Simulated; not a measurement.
# C6H8Ge: results and run times by method

C6H8Ge (SMILES C#CC1C=[C]([GeH3])C1) has 15 atoms, and is taken here as neutral and with spin multiplicity 1. A run at the r²SCAN-D4/def2-SVP level (156 basis functions) took 1.8 s, on 4 threads of an Arm Neoverse V2. Every run below took under ten seconds.

Neighbour distances: Ge–C 1.94 Å, C–C 1.20 to 1.56 Å, Ge–H 1.49 Å, C–H 1.05 to 1.09 Å. Single points, computed with an electronic-structure code. Each run used 4 threads of an Arm Neoverse V2.

| Method | Basis | Energy (hartree) | Wall time | Notes |
| --- | --- | --- | --- | --- |
| r²SCAN-D4 | def2-SVP (156 functions) | −2309.72780 | 1.8 s | no search from other starts |
| HF | STO-3G (56 functions) | −2280.71480 | 0.24 s |  |

No cost ratio is given, since the runs differ in settings.

The r²SCAN-D4/def2-SVP run was launched with `dft run input.yaml --threads 4 --pin off --max-ram 7830MiB --events-out events.jsonl --progress --plain --runs-dir runs`.

Times are wall-clock times, each measured once on a shared host, where other jobs can slow it. The times of the program are those of a development build of December 2026. Unless noted, its times include a search for a lower state from other starts. The results hold for the settings shown, and need not be converged.
